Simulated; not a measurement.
# GeSi2H5 at 4 levels of theory: results, times and hardware

GeSi2H5 (SMILES [SiH2]=[Ge][SiH3]) has 8 atoms, and is taken here as neutral and with spin multiplicity 2. A run at the CCSD(T)/def2-SVP level (93 basis functions) needed 15 s, on 2 threads of an Intel Xeon Platinum 8259CL (Cascade Lake). Every run below took under a minute.

Neighbour distances: Ge–Si 2.33 to 2.45 Å, Si–H 1.50 Å. Single points, run with an electronic-structure code. Settings: unrestricted. Each run used 2 threads of an Intel Xeon Platinum 8259CL (Cascade Lake).

| Method | Basis | Energy (hartree) | Correlation energy (hartree) | Dipole (D) | Wall time | Notes |
| --- | --- | --- | --- | --- | --- | --- |
| PBE0 | def2-TZVPD (185 functions) | −2658.43635 | – | 0.99 | 13 s | also forces |
| MP2 | def2-TZVPP (202 functions) | −2656.56778 | −0.46499 | – | 11 s | 19 frozen orbitals |
| CCSD(T) | def2-SVP (93 functions) | −2656.09390 | −0.46049 | – | 15 s | 19 frozen orbitals |

No ratio to PBE0/def2-TZVPD is drawn for MP2/def2-TZVPP or CCSD(T)/def2-SVP, since the runs differ in settings. ⟨S²⟩ of the unrestricted determinant reaches 0.95, against 0.75 for a pure spin state.

Another geometry was used too. Neighbour distances: Ge–Si 2.28 to 2.39 Å, Si–H 1.47 to 1.48 Å. Single point, run with an electronic-structure code. Settings: def2-SVP (93 functions); unrestricted; no search from other starts. r²SCAN-D4 took 2.9 s on 2 threads of an Intel Xeon Platinum 8259CL (Cascade Lake). Result: energy −2658.41865 hartree.

The CCSD(T)/def2-SVP run was launched with `dft run input.yaml --threads 2 --pin off --max-ram 4350MiB --events-out events.jsonl --progress --plain --runs-dir runs`.

Times are wall-clock times, each measured once on a shared host, where other jobs can slow it. The times of the program are those of a development build of December 2026. Unless noted, its times include a search for a lower state from other starts. Results belong to these settings; their convergence is not shown here.
